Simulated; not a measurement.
# How long does RPA@PBE take for Pd4O3?

Pd4O3 has 7 atoms, and is taken here with a charge of +1 and with spin multiplicity 2. A run at the RPA@PBE/def2-TZVP level (253 basis functions) finished in 41 s, on 4 threads of an Intel Xeon at 2.5 GHz, building on an earlier run. Every run below took under five minutes.

Neighbour distances: Pd–Pd 2.61 to 2.92 Å, Pd–O 1.79 to 1.88 Å. Single points, run with an electronic-structure code. Settings: def2-TZVP (253 functions); unrestricted; no search from other starts; core potential; started from an earlier run. Hardware for each run: 4 threads of an Intel Xeon at 2.5 GHz.

| Method | Energy (hartree) | Correlation energy (hartree) | Wall time | Notes |
| --- | --- | --- | --- | --- |
| PBE-D4 | −736.98569 | – | 19 s | also forces |
| revPBE-D4 | −737.31565 | – | 14 s |  |
| r²SCAN-D4 | −737.16976 | – | 38 s |  |
| HF | −732.45669 | – | 92 s |  |
| PBE0-D4 | −736.74144 | – | 3.4 min |  |
| B2PLYP | −736.27404 | – | 86 s | 3 frozen orbitals |
| MP2 | −734.93648 | −2.47977 | 1.7 min | 3 frozen orbitals |
| RPA@PBE | −735.95478 | −3.95463 | 41 s | 3 frozen orbitals |

No ratio to PBE-D4 is drawn for the higher levels, since the runs differ in settings. ⟨S²⟩ of the unrestricted determinant reaches 4.06, against 0.75 for a pure spin state.

The RPA@PBE run was launched with `dft run in.yaml --threads 4 --pin off --events-out ev --progress --plain --max-ram 4787MiB`.

Times are wall-clock times, each measured once on a host shared with other jobs, which makes it rough. The program was a development build of December 2026, and later builds may differ in speed. The results hold for the settings shown, and need not be converged.
